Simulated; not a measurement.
# The cost of calculations on CH4BLiO

CH4BLiO has 8 atoms, and is taken here as neutral and with spin multiplicity 1. A run at the CCSD(T)/def2-TZVPP level (168 basis functions) needed 31 s, on 2 threads of an Arm Neoverse V2. Every run below took under a minute.

Neighbour distances include: Li–O 1.87 Å, B–C 1.41 Å, Li–B 2.16 Å, O–H 0.96 to 0.99 Å. Single points, computed with an electronic-structure code. Settings: def2-TZVPP (168 functions). Each run used 2 threads of an Arm Neoverse V2.
- PBE-D4: 1.6 s; energy −147.90466 hartree
- r²SCAN-D4: 3.3 s; energy −148.01708 hartree
- B3LYP-D4: 2.3 s; energy −148.13131 hartree
- PBE0-D4: 2.0 s; energy −147.91815 hartree, HOMO–LUMO gap 4.86 eV
- ωB97M-V: 7.5 s; energy −148.03765 hartree
- CCSD(T) (3 frozen orbitals): 31 s; energy −147.80405 hartree, correlation energy −0.61594 hartree

With matching settings and hardware, r²SCAN-D4 took about 2.1 times as long as PBE-D4, ωB97M-V about 4.8 times and CCSD(T) about 20 times.

The CCSD(T) run was launched with `dft run in.yaml --threads 2 --pin off --events-out ev --progress --plain --max-ram 4352MiB`.

Each time is the wall time of a single run on a host shared with other jobs, which makes it rough. The times of the program are those of a development build of December 2026. Unless noted, its times include a search for a lower state from other starts. The results hold for the settings shown, and need not be converged.
